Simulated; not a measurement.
# Al16H2O25 at 3 levels of theory: results, times and hardware

The system is a slab of composition Al16H2O25. A run at the HSE06 level (43 atoms, 2×2×1 k mesh) needed 2.9 min, on 16 threads of an Intel Xeon Platinum 8259CL (Cascade Lake).

Cell: 43 atoms, edges of 9.617, 5.181 and 21.050 Å, angles of 90°. Single points with forces, computed with an electronic-structure code. Settings: no spin polarisation.
- PBE (plane waves to 420 eV with PAW; 2×4×1 mesh): 16 s on 8 threads of an Arm Neoverse N1; gap 2.78 eV, largest force 3.073 eV/Å
- r²SCAN (plane waves to 500 eV with PAW; 2×4×1 mesh): 19 s on 8 threads of an Intel Xeon Platinum 8488C (Sapphire Rapids); gap 3.35 eV, largest force 3.421 eV/Å
- HSE06 (plane waves to 420 eV with PAW; 2×2×1 mesh): 2.9 min on 16 threads of an Intel Xeon Platinum 8259CL (Cascade Lake); gap 4.28 eV, largest force 3.555 eV/Å

No ratio to PBE is drawn for r²SCAN or HSE06, since the runs differ in hardware and settings. The forces show that the atoms are well away from equilibrium.

The HSE06 run was launched with `dft run input.yaml --threads 16 --pin off --max-ram 40960MiB --backend cpu --events-out ev --progress --plain --runs-dir out`.

Each time is the wall time of a single run on a host shared with other jobs, which makes it rough. The times of the program are those of a development build of December 2026. Gaps lie between the cell's highest filled and lowest empty level on the k mesh. The results hold for the settings shown, and need not be converged.
